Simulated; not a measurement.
# How long does r²SCAN take for LiMnH3?

The system is a crystal of composition LiMnH3. A run at the r²SCAN level (10 atoms, 12×12×12 k mesh) finished in 15 min, on 1 thread of an Arm Neoverse N1.

Cell: 10 atoms, space group I4/mcm, edges of 4.761 Å, angles of 120.8°, 120.8° and 88.5°, 7.53 Å³ per atom. Single points with forces, stress, bands on a path, DOS, Bader charges, populations and fields on a grid, run with an electronic-structure code. Settings: a 12×12×12 k mesh; spin-polarised. Each one ran with 1 thread of an Arm Neoverse N1.

| Method | Basis | Gap (eV) | Pressure (GPa) | Largest force (eV/Å) | Net moment (μB) | Wall time | Notes |
| --- | --- | --- | --- | --- | --- | --- | --- |
| PBE | PAW, 420 eV | none | 0.0 | 0.000 | 5.62 | 7.0 min | started from an earlier run |
| r²SCAN | PAW, 500 eV | none | 3.7 | 0.049 | 6.73 | 15 min |  |

No ratio is drawn from the two times, since the runs differ in settings.

The r²SCAN run was launched with `dft run input.yaml --threads 1 --pin off --max-ram 2560MiB --backend cpu --events-out ev --progress --plain --runs-dir out`.

Each time is the wall time of a single run on a host shared with other jobs, which makes it rough. The program was a development build of December 2026, and later builds may differ in speed. With spin, its times can include a search for a lower state. Some runs may not have reached the lowest state. The results hold for the settings shown, and need not be converged.
